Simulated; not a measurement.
# Timings for BSiNH4O: LDA, CCSD(T) and more

BSiNH4O (SMILES N[SiH]1BO1) has 8 atoms, and is taken here as neutral and with spin multiplicity 1. A run at the CCSD(T)/def2-TZVPP level (191 basis functions) finished in 35 s, on 2 threads of an AMD EPYC 7B13 (Zen 3). Every run below took under a minute.

Neighbour distances include: Si–O 1.75 Å, Si–N 1.69 Å, B–Si 1.89 Å, B–O 1.35 Å. Single points, computed with an electronic-structure code. Each run used 2 threads of an AMD EPYC 7B13 (Zen 3).

| Method | Basis | Energy (hartree) | Correlation energy (hartree) | HOMO–LUMO gap (eV) | Dipole (D) | Wall time | Notes |
| --- | --- | --- | --- | --- | --- | --- | --- |
| LDA | def2-TZVPP (191 functions) | −444.41239 | – | 3.52 | – | 1.0 s |  |
| BLYP-D4 | def2-TZVPP (191 functions) | −446.81992 | – | 3.67 | – | 1.8 s |  |
| B97M-V | def2-TZVPP (191 functions) | −446.75675 | – | 4.13 | – | 7.0 s |  |
| r²SCAN-D4 | def2-TZVPP (191 functions) | −446.74246 | – | 4.12 | 2.20 | 3.4 s | also forces |
| HSE06-D4 | def2-TZVPP (191 functions) | −446.53716 | – | 5.03 | – | 2.5 s |  |
| PBE0-D4 | def2-TZVPP (191 functions) | −446.55199 | – | 5.81 | – | 2.3 s |  |
| r²SCAN0-D4 | def2-TZVPP (191 functions) | −446.71699 | – | 6.11 | – | 3.7 s |  |
| B2PLYP | def2-TZVPP (191 functions) | −446.61613 | – | – | – | 4.0 s | 8 frozen orbitals |
| MP2 | def2-QZVPP (361 functions) | −446.11418 | −0.71117 | – | – | 13 s | 8 frozen orbitals |
| RPA@PBE | def2-TZVPP (191 functions) | −446.41694 | −1.07907 | – | – | 3.8 s | 8 frozen orbitals |
| CCSD(T) | def2-TZVPP (191 functions) | −446.10149 | −0.71546 | – | – | 35 s | 8 frozen orbitals |

At the same numerical settings on the same kind of machine, B2PLYP/def2-TZVPP took about 4.0 times as long as LDA/def2-TZVPP, RPA@PBE/def2-TZVPP about 3.8 times and CCSD(T)/def2-TZVPP about 35 times. No ratio to LDA/def2-TZVPP is drawn for r²SCAN-D4/def2-TZVPP or MP2/def2-QZVPP, since the runs differ in settings.

The CCSD(T)/def2-TZVPP run was launched with `dft run in.yaml --threads 2 --pin off --events-out ev --progress --plain --max-ram 4352MiB`.

Each time is the wall time of a single run on a shared host, where other jobs can slow it. The times of the program are those of a development build of December 2026. Unless noted, its times include a search for a lower state from other starts. Results belong to these settings; their convergence is not shown here.
